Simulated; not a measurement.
How long does CCSD(T) take for CH6SeSi?

CH6SeSi (SMILES [SiH3]C[SeH]) has 9 atoms, and is taken here as neutral and with spin multiplicity 1. A run at the CCSD(T)/def2-TZVPP level (205 basis functions) took 1.7 min, on 2 threads of an Arm Neoverse V1.

Neighbour distances include: C–Se 1.96 Å, Si–C 1.87 Å, Se–H 1.47 Å, Si–H 1.48 to 1.49 Å. Single points, computed with an electronic-structure code. Each one ran with 2 threads of an Arm Neoverse V1.

Method        Basis                       Energy (hartree)  Correlation energy (hartree)  HOMO–LUMO gap (eV)  Dipole (D)  Wall time  Notes
LDA           def2-TZVPP (205 functions)  −2727.77729       –                             4.24                –           1.6 s
revPBE-D4     def2-TZVPP (205 functions)  −2732.52332       –                             4.34                –           2.7 s
B97M-V        def2-TZVPP (205 functions)  −2732.26504       –                             4.85                –           14 s
r²SCAN-D4     def2-TZVPP (205 functions)  −2732.71181       –                             4.84                1.04        7.0 s      also forces
CAM-B3LYP-D4  def2-TZVPP (205 functions)  −2732.88563       –                             8.62                –           4.5 s
HSE06-D4      def2-TZVPP (205 functions)  −2732.31529       –                             5.55                –           4.2 s
PBE0-D4       def2-TZVPP (205 functions)  −2732.32231       –                             6.32                –           3.9 s
PBE-QIDH      def2-TZVPP (205 functions)  −2731.91105       –                             –                   –           7.0 s      15 frozen orbitals
MP2           def2-QZVPP (396 functions)  −2731.12451       −0.90931                      –                   –           27 s       15 frozen orbitals
RPA@PBE       def2-TZVPP (205 functions)  −2731.10623       −0.99515                      –                   –           6.0 s      15 frozen orbitals
CCSD(T)       def2-TZVPP (205 functions)  −2730.80613       −0.64954                      –                   –           1.7 min    15 frozen orbitals

On like hardware and at like settings, PBE-QIDH/def2-TZVPP took about 4.4 times as long as LDA/def2-TZVPP, RPA@PBE/def2-TZVPP about 3.8 times and CCSD(T)/def2-TZVPP about 65 times. No ratio to LDA/def2-TZVPP is drawn for r²SCAN-D4/def2-TZVPP or MP2/def2-QZVPP, since the runs differ in settings.

The CCSD(T)/def2-TZVPP run was launched with:
    dft run in.yaml --threads 2 --pin off --events-out ev --progress --plain --max-ram 4352MiB

Times are wall-clock times, each measured once on a shared host, where other jobs can slow it. The program was a development build of December 2026, and later builds may differ in speed. Unless noted, its times include a search for a lower state from other starts. Results belong to these settings; their convergence is not shown here.
